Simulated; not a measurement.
# How long does CCSD(T) take for Al2SiH6?

Al2SiH6 (SMILES [AlH2][AlH][SiH3]) has 9 atoms, and is taken here as neutral and with spin multiplicity 1. A run at the CCSD(T)/def2-TZVPP level (210 basis functions) took 45 s, on 2 threads of an Arm Neoverse V1. Every run below took under a minute.

Neighbour distances: Al–Si 2.47 Å, Al–Al 2.59 Å, Si–H 1.49 Å, Al–H 1.59 to 1.60 Å. Single points, run with an electronic-structure code. Settings: def2-TZVPP (210 functions). Hardware for each run: 2 threads of an Arm Neoverse V1.
- PBE-D4: 2.8 s; energy −777.49805 hartree
- r²SCAN-D4: 6.0 s; energy −777.84394 hartree
- B3LYP-D4: 3.6 s; energy −778.01818 hartree
- PBE0-D4: 4.1 s; energy −777.57913 hartree, HOMO–LUMO gap 4.38 eV
- ωB97M-V: 12 s; energy −777.84872 hartree
- CCSD(T) (15 frozen orbitals): 45 s; energy −776.60281 hartree, correlation energy −0.35650 hartree

At the same numerical settings on the same kind of machine, r²SCAN-D4 took about 2.1 times as long as PBE-D4, ωB97M-V about 4.3 times and CCSD(T) about 16 times.

The CCSD(T) run was launched with `dft run in.yaml --threads 2 --pin off --events-out ev --progress --plain --max-ram 4352MiB`.

Times are wall-clock times, each measured once on a host shared with other jobs, which makes it rough. The times of the program are those of a development build of December 2026. Unless noted, its times include a search for a lower state from other starts. The results hold for the settings shown, and need not be converged.
